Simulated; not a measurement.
# InAlSiNH5 at 3 levels of theory: results, times and hardware

InAlSiNH5 has 9 atoms, and is taken here as neutral and with spin multiplicity 1. A run at the CCSD(T)/def2-SVP level (101 basis functions) needed 7.2 s, on 2 threads of an AMD EPYC 7R43 (Zen 3).

Neighbour distances include: In–Si 3.10 Å, In–N 2.25 Å, Al–Si 2.43 Å, Si–N 1.89 Å. Single points, computed with an electronic-structure code. Settings: core potential. Each run used 2 threads of an AMD EPYC 7R43 (Zen 3).
- PBE0 (def2-TZVPD, 224 functions; also forces): 11 s; energy −779.59010 hartree, HOMO–LUMO gap 4.13 eV, dipole 3.97 D
- MP2 (def2-TZVPP, 235 functions; 15 frozen orbitals): 6.6 s; energy −778.19726 hartree, correlation energy −0.70353 hartree
- CCSD(T) (def2-SVP, 101 functions; 15 frozen orbitals): 7.2 s; energy −777.71771 hartree, correlation energy −0.48154 hartree

No ratio to PBE0/def2-TZVPD is drawn for MP2/def2-TZVPP or CCSD(T)/def2-SVP, since the runs differ in settings.

The CCSD(T)/def2-SVP run was launched with `dft run input.yaml --threads 2 --pin off --max-ram 4350MiB --events-out events.jsonl --progress --plain --runs-dir runs`.

Times are wall-clock times, each measured once on a host shared with other jobs, which makes it rough. The times of the program are those of a development build of December 2026. Unless noted, its times include a search for a lower state from other starts. The results hold for the settings shown, and need not be converged.
